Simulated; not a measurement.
# InSi2F2: results and run times by method

InSi2F2 (SMILES F[Si]1=[Si][In]1[F]) has 5 atoms, and is taken here as neutral and with spin multiplicity 2. A run at the CCSD(T)/def2-SVP level (90 basis functions) finished in 30 s, on 2 threads of an Intel Xeon Platinum 8259CL (Cascade Lake).

Neighbour distances: In–Si 2.54 to 2.83 Å, In–F 1.96 Å, Si–Si 2.25 Å, Si–F 1.64 Å. Single points, run with an electronic-structure code. Settings: unrestricted; core potential. Hardware for each run: 2 threads of an Intel Xeon Platinum 8259CL (Cascade Lake).

| Method | Basis | Energy (hartree) | Correlation energy (hartree) | Dipole (D) | Wall time | Notes |
| --- | --- | --- | --- | --- | --- | --- |
| PBE0 | def2-TZVPD (222 functions) | −968.52251 | – | 1.73 | 25 s | also forces |
| MP2 | def2-TZVPP (196 functions) | −967.05692 | −0.97766 | – | 48 s | 16 frozen orbitals |
| CCSD(T) | def2-SVP (90 functions) | −966.26691 | −0.66196 | – | 30 s | 16 frozen orbitals |

No ratio to PBE0/def2-TZVPD is drawn for MP2/def2-TZVPP or CCSD(T)/def2-SVP, since the runs differ in settings. ⟨S²⟩ of the unrestricted determinant reaches 0.99, against 0.75 for a pure spin state.

Another geometry was used too. Neighbour distances: In–Si 3.07 to 3.13 Å, In–F 2.09 Å, Si–Si 2.32 Å, Si–F 1.67 Å. Single point, computed with an electronic-structure code. Settings: def2-SVP (90 functions); unrestricted; no search from other starts; core potential. r²SCAN-D4 took 6.6 s on 2 threads of an Intel Xeon Platinum 8259CL (Cascade Lake). Result: energy −968.37266 hartree.

⟨S²⟩ of the unrestricted determinant reaches 1.42, against 0.75 for a pure spin state.

The CCSD(T)/def2-SVP run was launched with `dft run input.yaml --threads 2 --pin off --max-ram 4350MiB --events-out events.jsonl --progress --plain --runs-dir runs`.

Times are wall-clock times, each measured once on a shared host, where other jobs can slow it. The times of the program are those of a development build of December 2026. Unless noted, its times include a search for a lower state from other starts. Results belong to these settings; their convergence is not shown here.
